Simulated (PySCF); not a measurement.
# C5H10GeO: results and run times by method

C5H10GeO (SMILES [GeH3][O]C1C2CCC21) has 17 atoms, and is taken here as neutral and with spin multiplicity 1. An NMR calculation at the PBE0/pcSseg-1 level (193 basis functions) needed 29 s in PySCF, on 1 thread of an Arm Neoverse V1. Every run below took under a minute.

Neighbour distances include: Ge–O 1.75 Å, C–O 1.39 Å, C–C 1.50 to 1.54 Å, Ge–H 1.49 to 1.50 Å. NMR calculations, computed with PySCF 2.14.0 (with in-house routines). Settings: density fitting. Hardware for each run: 1 thread of an Arm Neoverse V1.
- PBE0 (pcSseg-1, 193 functions; also field gradients): 29 s; mean C shielding 158.5 ppm, mean H shielding 28.82 ppm, HOMO–LUMO gap 7.71 eV
- X3LYP (cc-pVDZ, 161 functions): 21 s; mean C shielding 166.2 ppm, mean H shielding 28.96 ppm, HOMO–LUMO gap 7.29 eV

No cost ratio is given, since the runs differ in settings.

Times are wall-clock times, each measured once on a host shared with other jobs, which makes it rough. The results hold for the settings shown, and need not be converged.
